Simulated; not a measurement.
# The cost of calculations on C5H7B

C5H7B (SMILES BC1CC1C#C) has 13 atoms, and is taken here as neutral and with spin multiplicity 1. A run at the CCSD(T)/def2-SVP level (119 basis functions) needed 32 s, on 2 threads of an Intel Xeon at 2.5 GHz (Skylake/Cascade Lake). Every run below took under a minute.

Neighbour distances: C–C 1.21 to 1.55 Å, B–C 1.54 Å, C–H 1.07 to 1.10 Å, B–H 1.21 Å. Single points, run with an electronic-structure code. Each run used 2 threads of an Intel Xeon at 2.5 GHz (Skylake/Cascade Lake).

| Method | Basis | Energy (hartree) | Correlation energy (hartree) | Wall time | Notes |
| --- | --- | --- | --- | --- | --- |
| MP2 | def2-TZVPP (284 functions) | −218.96074 | −0.89946 | 23 s | 6 frozen orbitals |
| CCSD(T) | def2-SVP (119 functions) | −218.65038 | −0.82668 | 32 s | 6 frozen orbitals |

No cost ratio is given, since the runs differ in settings.

Another geometry was used too. Neighbour distances: C–C 1.20 to 1.54 Å, B–C 1.53 Å, C–H 1.05 to 1.09 Å, B–H 1.17 Å. Single point, computed with an electronic-structure code. Settings: def2-SVP (119 functions); no search from other starts. r²SCAN-D4 took 3.9 s on 2 threads of an Intel Xeon at 2.5 GHz (Skylake/Cascade Lake). Result: energy −219.16511 hartree, HOMO–LUMO gap 4.41 eV.

The CCSD(T)/def2-SVP run was launched with `dft run input.yaml --threads 2 --pin off --max-ram 5220MiB --events-out events.jsonl --progress --plain --runs-dir runs`.

Times are wall-clock times, each measured once on a host shared with other jobs, which makes it rough. The program was a development build of December 2026, and later builds may differ in speed. Unless noted, its times include a search for a lower state from other starts. The results hold for the settings shown, and need not be converged.
